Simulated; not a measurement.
# Ta7 at 8 levels of theory: results, times and hardware

Ta7 has 7 atoms, and is taken here with a charge of −1 and with spin multiplicity 1. A run at the RPA@PBE/def2-TZVPD level (301 basis functions) finished in 2.1 min, on 4 threads of an Arm Neoverse V1, building on an earlier run. Every run below took under five minutes.

Neighbour distances: Ta–Ta 2.46 to 4.23 Å. Single points, run with an electronic-structure code. Settings: def2-TZVPD (301 functions); no search from other starts; core potential; started from an earlier run. Hardware for each run: 4 threads of an Arm Neoverse V1.

| Method | Energy (hartree) | Correlation energy (hartree) | HOMO–LUMO gap (eV) | Wall time | Notes |
| --- | --- | --- | --- | --- | --- |
| PBE-D4 | −399.32464 | – | 0.19 | 18 s | also forces |
| B97M-V | −398.95760 | – | 0.16 | 68 s |  |
| r²SCAN-D4 | −399.19323 | – | 0.28 | 36 s |  |
| PBE0-D4 | −398.88946 | – | 1.22 | 42 s |  |
| r²SCAN0-D4 | −398.74735 | – | 1.28 | 56 s |  |
| PBE-QIDH | −398.29791 | – | – | 63 s | no frozen orbitals |
| MP2 | −397.39233 | −3.29930 | – | 2.2 min | no frozen orbitals |
| RPA@PBE | −397.69374 | −3.76530 | – | 2.1 min | no frozen orbitals |

No ratio to PBE-D4 is drawn for the higher levels, since the runs differ in settings. The highest filled level lies above zero in at least one run, where the extra charge is then held only by the finite basis.

The RPA@PBE run was launched with `dft run in.yaml --threads 4 --pin off --events-out ev --progress --plain --max-ram 4787MiB`.

Times are wall-clock times, each measured once on a shared host, where other jobs can slow it. The times of the program are those of a development build of December 2026. The results hold for the settings shown, and need not be converged.
